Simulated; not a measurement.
# How long does r²SCAN take for TiW3P4?

The system is a crystal of composition TiW3P4. A run at the r²SCAN level (8 atoms, 6×10×6 k mesh) finished in 3.7 min, on 2 threads of an Arm Neoverse N1. Every run below took under five minutes.

Cell: 8 atoms, space group Pm, edges of 5.752, 3.280 and 6.299 Å, angles of 90°, 90.2° and 90°, 14.86 Å³ per atom. Single points with forces and stress, computed with an electronic-structure code. Settings: no spin polarisation.

| Method | Basis | k mesh | Gap (eV) | Pressure (GPa) | Largest force (eV/Å) | Wall time | Hardware | Notes |
| --- | --- | --- | --- | --- | --- | --- | --- | --- |
| PBE | PAW, 420 eV | 4×6×4 | none | −0.5 | 0.117 | 11 s | 2 threads, Intel Xeon Platinum 8259CL (Cascade Lake) |  |
| r²SCAN | PAW, 500 eV | 6×10×6 | none | −2.9 | 0.373 | 3.7 min | 2 threads, Arm Neoverse N1 | also Bader charges and fields on a grid |

No cost ratio is given, since the runs differ in hardware and settings.

The r²SCAN run was launched with `dft run input.yaml --threads 2 --pin off --max-ram 4096MiB --backend cpu --events-out ev --progress --plain --runs-dir out`.

Times are wall-clock times, each measured once on a host shared with other jobs, which makes it rough. The times of the program are those of a development build of December 2026. Results belong to these settings; their convergence is not shown here.
